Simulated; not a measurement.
# How long does CCSD(T) take for CH5AlClN?

CH5AlClN has 9 atoms, and is taken here as neutral and with spin multiplicity 1. A run at the CCSD(T)/def2-TZVPP level (216 basis functions) finished in 70 s, on 2 threads of an Arm Neoverse V2. Every run below took under five minutes.

Neighbour distances include: Al–Cl 2.12 Å, Al–N 1.99 Å, Al–C 1.94 Å, C–N 1.53 Å. Single points, run with an electronic-structure code. Hardware for each run: 2 threads of an Arm Neoverse V2.

| Method | Basis | Energy (hartree) | Correlation energy (hartree) | HOMO–LUMO gap (eV) | Dipole (D) | Wall time | Notes |
| --- | --- | --- | --- | --- | --- | --- | --- |
| LDA | def2-TZVPP (216 functions) | −795.24540 | – | 5.10 | – | 1.4 s |  |
| revPBE-D4 | def2-TZVPP (216 functions) | −798.47487 | – | 5.15 | – | 2.2 s |  |
| B97M-V | def2-TZVPP (216 functions) | −798.44442 | – | 5.67 | – | 11 s |  |
| r²SCAN-D4 | def2-TZVPP (216 functions) | −798.51610 | – | 5.93 | 4.30 | 5.5 s | also forces |
| CAM-B3LYP-D4 | def2-TZVPP (216 functions) | −798.60473 | – | 9.42 | – | 3.8 s |  |
| HSE06-D4 | def2-TZVPP (216 functions) | −798.23273 | – | 6.44 | – | 3.8 s |  |
| PBE0-D4 | def2-TZVPP (216 functions) | −798.25236 | – | 7.21 | – | 3.0 s |  |
| B2PLYP | def2-TZVPP (216 functions) | −798.29798 | – | – | – | 6.0 s | 12 frozen orbitals |
| MP2 | def2-QZVPP (404 functions) | −797.51367 | −0.71051 | – | – | 19 s | 12 frozen orbitals |
| RPA@PBE | def2-TZVPP (216 functions) | −797.83641 | −1.10152 | – | – | 4.6 s | 12 frozen orbitals |
| CCSD(T) | def2-TZVPP (216 functions) | −797.50822 | −0.72952 | – | – | 70 s | 12 frozen orbitals |

At the same numerical settings on the same kind of machine, B2PLYP/def2-TZVPP took about 4.5 times as long as LDA/def2-TZVPP, RPA@PBE/def2-TZVPP about 3.4 times and CCSD(T)/def2-TZVPP about 52 times. No ratio to LDA/def2-TZVPP is drawn for r²SCAN-D4/def2-TZVPP or MP2/def2-QZVPP, since the runs differ in settings.

The CCSD(T)/def2-TZVPP run was launched with `dft run in.yaml --threads 2 --pin off --events-out ev --progress --plain --max-ram 4352MiB`.

Each time is the wall time of a single run on a shared host, where other jobs can slow it. The times of the program are those of a development build of December 2026. Unless noted, its times include a search for a lower state from other starts. The results hold for the settings shown, and need not be converged.
